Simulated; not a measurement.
# Timings for C3H4BF3O2: r²SCAN, CCSD(T) and more

C3H4BF3O2 (SMILES FC(F)(F)C1COBO1) has 13 atoms, and is taken here as neutral and with spin multiplicity 1. A run at the CCSD(T)/def2-SVP level (146 basis functions) finished in 62 s, on 4 threads of an Arm Neoverse V1. Every run below took under five minutes.

Neighbour distances include: C–F 1.33 to 1.35 Å, C–O 1.42 to 1.43 Å, B–O 1.36 to 1.37 Å, C–C 1.52 to 1.55 Å. Single points, computed with an electronic-structure code. Each one ran with 4 threads of an Arm Neoverse V1.
- PBE0 (def2-SVPD, 227 functions; also forces): 7.2 s; energy −590.63377 hartree, HOMO–LUMO gap 9.05 eV, dipole 2.21 D
- MP2 (def2-TZVPP, 335 functions; 9 frozen orbitals): 11 s; energy −590.79389 hartree, correlation energy −1.77969 hartree
- CCSD(T) (def2-SVP, 146 functions; 9 frozen orbitals): 62 s; energy −589.76435 hartree, correlation energy −1.46353 hartree

No ratio to PBE0/def2-SVPD is drawn for MP2/def2-TZVPP or CCSD(T)/def2-SVP, since the runs differ in settings.

Another geometry was used too. Neighbour distances include: C–F 1.33 to 1.35 Å, C–O 1.40 to 1.41 Å, B–O 1.35 to 1.37 Å, C–C 1.53 to 1.55 Å. Single point, run with an electronic-structure code. Settings: def2-SVP (146 functions); no search from other starts. r²SCAN-D4 took 2.3 s on 4 threads of an Arm Neoverse V1. Result: energy −590.92105 hartree.

The CCSD(T)/def2-SVP run was launched with `dft run input.yaml --threads 4 --pin off --max-ram 7830MiB --events-out events.jsonl --progress --plain --runs-dir runs`.

Each time is the wall time of a single run on a shared host, where other jobs can slow it. The times of the program are those of a development build of December 2026. Unless noted, its times include a search for a lower state from other starts. Results belong to these settings; their convergence is not shown here.
